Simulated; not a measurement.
# C2H6N2Si at 8 levels of theory: results, times and hardware

C2H6N2Si has 11 atoms, and is taken here as neutral and with spin multiplicity 1. A run at the CCSD(T)/def2-TZVPP level (250 basis functions) needed 1.8 min, on 4 threads of an Arm Neoverse V2. Every run below took under five minutes.

Neighbour distances include: Si–N 1.70 to 1.79 Å, Si–C 1.83 to 2.20 Å, C–N 1.41 Å, C–C 1.35 Å. Single points, computed with an electronic-structure code. Each run used 4 threads of an Arm Neoverse V2.

| Method | Basis | Energy (hartree) | Correlation energy (hartree) | HOMO–LUMO gap (eV) | Dipole (D) | Wall time | Notes |
| --- | --- | --- | --- | --- | --- | --- | --- |
| PBE-D4 | def2-TZVPP (250 functions) | −478.54110 | – | 4.03 | 1.14 | 2.2 s | also forces |
| r²SCAN-D4 | def2-TZVPP (250 functions) | −478.78727 | – | 4.48 | 1.13 | 4.0 s | also forces |
| PBE0-D4 | def2-TZVPP (250 functions) | −478.58242 | – | 6.12 | – | 2.5 s |  |
| ωB97M-V | def2-TZVPP (250 functions) | −478.82496 | – | 10.20 | 1.02 | 9.0 s | also forces |
| ωB97X-V | def2-TZVPP (250 functions) | −478.81497 | – | 10.52 | – | 6.5 s |  |
| B2PLYP | def2-TZVPP (250 functions) | −478.64221 | – | – | – | 4.6 s | 9 frozen orbitals |
| MP2 | def2-QZVPP (478 functions) | −478.09334 | −0.91401 | – | – | 19 s | 9 frozen orbitals |
| CCSD(T) | def2-TZVPP (250 functions) | −478.08703 | −0.92609 | – | – | 1.8 min | 9 frozen orbitals |

At the same numerical settings on the same kind of machine, r²SCAN-D4/def2-TZVPP took about 1.8 times as long as PBE-D4/def2-TZVPP, and ωB97M-V/def2-TZVPP about 4.2 times. No ratio to PBE-D4/def2-TZVPP is drawn for the other higher levels, since the runs differ in settings.

The CCSD(T)/def2-TZVPP run was launched with `dft run in.yaml --threads 4 --pin off --events-out ev --progress --plain --max-ram 10444MiB`.

Each time is the wall time of a single run on a host shared with other jobs, which makes it rough. The program was a development build of December 2026, and later builds may differ in speed. Unless noted, its times include a search for a lower state from other starts. Results belong to these settings; their convergence is not shown here.
